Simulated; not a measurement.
# CHCl2F2Si at 2 levels of theory: results, times and hardware

CHCl2F2Si (SMILES F[Si](F)(Cl)[CH+]Cl) has 7 atoms, and is taken here with a charge of +1 and with spin multiplicity 3, which need not be its ground state. A run at the PBE0/def2-SVPD level (152 basis functions) finished in 22 s, on 1 thread of an Arm Neoverse V2. Every run below took under a minute.

Neighbour distances include: Si–Cl 2.00 Å, C–Cl 1.63 Å, Si–F 1.57 Å, Si–C 1.93 Å. Single point, computed with an electronic-structure code. Settings: def2-SVPD (152 functions); unrestricted. PBE0 took 22 s on 1 thread of an Arm Neoverse V2. Result: energy −1446.80720 hartree.

Another geometry was used too. Neighbour distances include: Si–Cl 1.94 Å, C–Cl 1.59 Å, Si–F 1.58 Å, Si–C 1.98 Å. Single point, run with an electronic-structure code. Settings: def2-SVP (101 functions); unrestricted; no search from other starts. r²SCAN-D4 took 8.7 s on 1 thread of an Arm Neoverse V2. Result: energy −1447.25590 hartree.

The PBE0/def2-SVPD run was launched with `dft run input.yaml --threads 1 --pin off --max-ram 2610MiB --events-out events.jsonl --progress --plain --runs-dir runs`.

Times are wall-clock times, each measured once on a host shared with other jobs, which makes it rough. The program was a development build of December 2026, and later builds may differ in speed. Unless noted, its times include a search for a lower state from other starts. Results belong to these settings; their convergence is not shown here.
